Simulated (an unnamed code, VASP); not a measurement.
# La8Ga7O24 at 2 levels of theory: results, times and hardware

The system is a supercell of composition La8Ga7O24 with a charge of +1 per cell. A run at the HSE06 level (39 atoms, 1×1×1 shifted k mesh) finished in 24 s in the unnamed code, on one NVIDIA GB200 GPU and 8 threads of an Arm Neoverse V2.

Cell: 39 atoms, edges of 7.729 Å, angles of 90°, 11.84 Å³ per atom. Single point with forces, populations and analysis of states, computed with the unnamed code. Settings: plane waves to 420 eV with PAW; a 1×1×1 shifted k mesh; spin-polarised; symmetry off; total moment held. HSE06 took 24 s on one NVIDIA GB200 GPU and 8 threads of an Arm Neoverse V2. Result: gap 0.64 eV, largest force 1.300 eV/Å, net moment 2.00 μB.

At one k point in this cell, the results of HSE06 may be off. The forces show that the atoms are well away from equilibrium.

The cell is the same as above. Single point with forces, stress and populations, run with VASP 6.6.1. Settings: plane waves to 520 eV with PAW (Ga_d, La, O); a 1×1×1 shifted k mesh; spin-polarised; symmetry off; total moment held. PBEsol result: largest force 0.280 eV/Å, net moment 2.00 μB.

The HSE06 run was launched with `dft run in.yaml --threads 8 --pin off --max-ram 118750MiB --runs-dir r --events-out ev --progress --plain --backend cuda --devices 0, --max-vram 170GiB`.

Each time is the wall time of a single run on a host shared with other jobs, which makes it rough. Other jobs may have used the GPU too. The unnamed code was a development build of December 2026, and later builds may differ in speed. With spin, its times can include a search for a lower state. Gaps lie between the cell's highest filled and lowest empty level on the k mesh. The 1×1×1 mesh is coarse, and a denser one would cost more. Some runs may not have reached the lowest state. Results belong to these settings; their convergence is not shown here.
